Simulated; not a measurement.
# FeSi128 at 2 levels of theory: results, times and hardware

The system is a supercell of composition FeSi128 with a charge of −1 per cell. A run at the HSE06 level (129 atoms, 1×1×1 shifted k mesh) took 2.2 min, on one NVIDIA GB200 GPU and 8 threads of an Arm Neoverse V2. Every run below took under five minutes.

Cell: 129 atoms, edges of 15.366 Å, angles of 60°, 19.89 Å³ per atom. Single point with forces, populations and analysis of states, run with an electronic-structure code. Settings: plane waves to 420 eV with PAW; a 1×1×1 shifted k mesh; spin-polarised; symmetry off. HSE06 took 2.2 min on one NVIDIA GB200 GPU and 8 threads of an Arm Neoverse V2. Result: largest force 0.230 eV/Å.

At one k point in this cell, the results of HSE06 may be off.

Starting cell: 129 atoms, edges of 15.366 Å, angles of 60°, 19.89 Å³ per atom. Its atoms' positions may differ from those above. Relaxation of the atoms, computed with an electronic-structure code. Further output: populations. Settings: plane waves to 420 eV with PAW; a 1×1×1 shifted k mesh; spin-polarised; symmetry off. PBEsol took 8.5 s on one NVIDIA GB200 GPU and 8 threads of an Arm Neoverse V2. Result: gap 0.04 eV, net moment 2.66 μB.

The HSE06 run was launched with `dft run in.yaml --threads 8 --pin off --max-ram 118750MiB --runs-dir r --events-out ev --progress --plain --backend cuda --devices 0, --max-vram 170GiB`.

Times are wall-clock times, each measured once on a shared host, where other jobs can slow it. Other jobs may have used the GPU too. The program was a development build of December 2026, and later builds may differ in speed. With spin, its times can include a search for a lower state. Gaps lie between the cell's highest filled and lowest empty level on the k mesh. Results belong to these settings; their convergence is not shown here.
